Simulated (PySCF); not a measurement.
# The cost of calculations on Re5

Re5 has 5 atoms, and is taken here with a charge of −1 and with spin multiplicity 3, which need not be its ground state. A run at the M06-L level (160 basis functions) finished in 28 s in PySCF, on 4 threads of an Arm Neoverse V2, building on an earlier run. Every run below took under a minute.

Neighbour distances: Re–Re 2.31 to 3.30 Å. Single points with forces, computed with PySCF 2.14.0. Settings: Re def2-SVP with ECP60 (160 functions); unrestricted; density fitting; started from an earlier run. Each one ran with 4 threads of an Arm Neoverse V2.

| Method | Energy (hartree) | Wall time |
| --- | --- | --- |
| revPBE | −391.80487 | 19 s |
| M06-L | −391.53957 | 28 s |

No cost ratio is given, because of a start from an earlier run. The highest filled level lies above zero in at least one run, where the extra charge is then held only by the finite basis. ⟨S²⟩ of the unrestricted determinant reaches 2.94, against 2.00 for a pure spin state.

The M06-L run was launched with `OMP_NUM_THREADS=4 python run.py`.

Each time is the wall time of a single run on a host shared with other jobs, which makes it rough. Results belong to these settings; their convergence is not shown here.
